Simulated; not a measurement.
# CH7NOSSi at 8 levels of theory: results, times and hardware

CH7NOSSi (SMILES NC(S)O[SiH3]) has 12 atoms, and is taken here as neutral and with spin multiplicity 1. A run at the CCSD(T)/def2-TZVPP level (275 basis functions) needed 6.1 min, on 4 threads of an Arm Neoverse N1. Every run below took under ten minutes.

Neighbour distances include: C–S 1.84 Å, Si–O 1.66 Å, C–O 1.39 Å, C–N 1.43 Å. Single points, run with an electronic-structure code. Each one ran with 4 threads of an Arm Neoverse N1.

| Method | Basis | Energy (hartree) | Correlation energy (hartree) | HOMO–LUMO gap (eV) | Dipole (D) | Wall time | Notes |
| --- | --- | --- | --- | --- | --- | --- | --- |
| PBE-D4 | def2-TZVPP (275 functions) | −859.57879 | – | 5.06 | 1.59 | 5.5 s | also forces |
| r²SCAN-D4 | def2-TZVPP (275 functions) | −859.95237 | – | 5.70 | 1.60 | 10 s | also forces |
| B3LYP-D4 | def2-TZVPP (275 functions) | −860.15641 | – | 6.71 | 1.61 | 10 s | also forces |
| PBE0-D4 | def2-TZVPP (275 functions) | −859.64926 | – | 7.25 | – | 6.5 s |  |
| ωB97X-V | def2-TZVPP (275 functions) | −859.93825 | – | 11.69 | – | 16 s |  |
| B2PLYP | def2-TZVPP (275 functions) | −859.71799 | – | – | – | 12 s | 13 frozen orbitals |
| MP2 | def2-QZVPP (521 functions) | −858.86712 | −0.99669 | – | – | 51 s | 13 frozen orbitals |
| CCSD(T) | def2-TZVPP (275 functions) | −858.85757 | −1.01599 | – | – | 6.1 min | 13 frozen orbitals |

With matching settings and hardware, r²SCAN-D4/def2-TZVPP took about 1.8 times as long as PBE-D4/def2-TZVPP, and B3LYP-D4/def2-TZVPP about 1.8 times. No ratio to PBE-D4/def2-TZVPP is drawn for the other higher levels, since the runs differ in settings.

The CCSD(T)/def2-TZVPP run was launched with `dft run in.yaml --threads 4 --pin off --events-out ev --progress --plain --max-ram 10444MiB`.

Times are wall-clock times, each measured once on a shared host, where other jobs can slow it. The times of the program are those of a development build of December 2026. Unless noted, its times include a search for a lower state from other starts. Results belong to these settings; their convergence is not shown here.
